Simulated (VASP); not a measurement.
# What PBE and HSE06 cost for TiTlO3

The system is a crystal of composition TiTlO3 with a charge of −1 per cell. A run at the HSE06 level (10 atoms, 3×3×3 k mesh) finished in 49 min in VASP, with 1 MPI rank on an Intel Xeon (Emerald Rapids).

Cell: 10 atoms, space group R-3c, edges of 5.564, 5.564 and 5.686 Å, angles of 60.7°, 90° and 60°, 12.58 Å³ per atom. Single points with forces and stress, computed with VASP 6.6.1. Settings: no spin polarisation.

| Method | Basis | k mesh | Gap (eV) | Largest force (eV/Å) | Wall time | Hardware | Notes |
| --- | --- | --- | --- | --- | --- | --- | --- |
| PBE | PAW (O, Ti_sv, Tl_d), 600 eV | 7×7×7 | none | 1.454 | 7.7 min | 1 MPI rank, AMD EPYC (Zen 5) |  |
| HSE06 | PAW (O, Ti_sv, Tl_d), 520 eV | 3×3×3 | none | 1.570 | 49 min | 1 MPI rank, Intel Xeon (Emerald Rapids) | PRECFOCK = Fast |

No cost ratio is given, since the runs differ in hardware and settings. The forces show that the atoms are well away from equilibrium. The time of HSE06 includes a first step with PBE, which took 50 s.

Each step of the HSE06 run was launched with `mpirun -np 1 vasp_std > vasp.out`.

Each time is the wall time of a single run on a host shared with other jobs, which makes it rough. The 3×3×3 mesh is coarse, and a denser one would cost more. The results hold for the settings shown, and need not be converged.
